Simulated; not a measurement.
# The cost of calculations on C3H8ClGaO

C3H8ClGaO (SMILES CO[CH2][Ga]([CH3])[Cl]) has 14 atoms, and is taken here as neutral and with spin multiplicity 1. A run at the CCSD(T)/def2-SVP level (146 basis functions) took 79 s, on 2 threads of an Arm Neoverse V1.

Neighbour distances: Ga–Cl 2.19 Å, Ga–C 1.97 to 2.01 Å, C–O 1.40 Å, C–H 1.10 to 1.11 Å. Single points, computed with an electronic-structure code. Hardware for each run: 2 threads of an Arm Neoverse V1.
- PBE0 (def2-SVPD, 212 functions; also forces): 15 s; energy −2578.30764 hartree, HOMO–LUMO gap 5.80 eV, dipole 3.22 D
- MP2 (def2-TZVPP, 326 functions; 18 frozen orbitals): 18 s; energy −2577.17954 hartree, correlation energy −1.17899 hartree
- CCSD(T) (def2-SVP, 146 functions; 18 frozen orbitals): 79 s; energy −2576.41003 hartree, correlation energy −1.03721 hartree

No ratio to PBE0/def2-SVPD is drawn for MP2/def2-TZVPP or CCSD(T)/def2-SVP, since the runs differ in settings.

Another geometry was used too. Neighbour distances: Ga–Cl 2.10 Å, Ga–C 2.06 to 2.11 Å, C–O 1.39 to 1.41 Å, C–H 1.09 to 1.11 Å. Single point, computed with an electronic-structure code. Settings: def2-SVP (146 functions); no search from other starts. r²SCAN-D4 took 4.2 s on 2 threads of an Arm Neoverse V1. Result: energy −2578.75960 hartree, HOMO–LUMO gap 4.00 eV.

The CCSD(T)/def2-SVP run was launched with `dft run input.yaml --threads 2 --pin off --max-ram 5220MiB --events-out events.jsonl --progress --plain --runs-dir runs`.

Times are wall-clock times, each measured once on a host shared with other jobs, which makes it rough. The times of the program are those of a development build of December 2026. Unless noted, its times include a search for a lower state from other starts. Results belong to these settings; their convergence is not shown here.
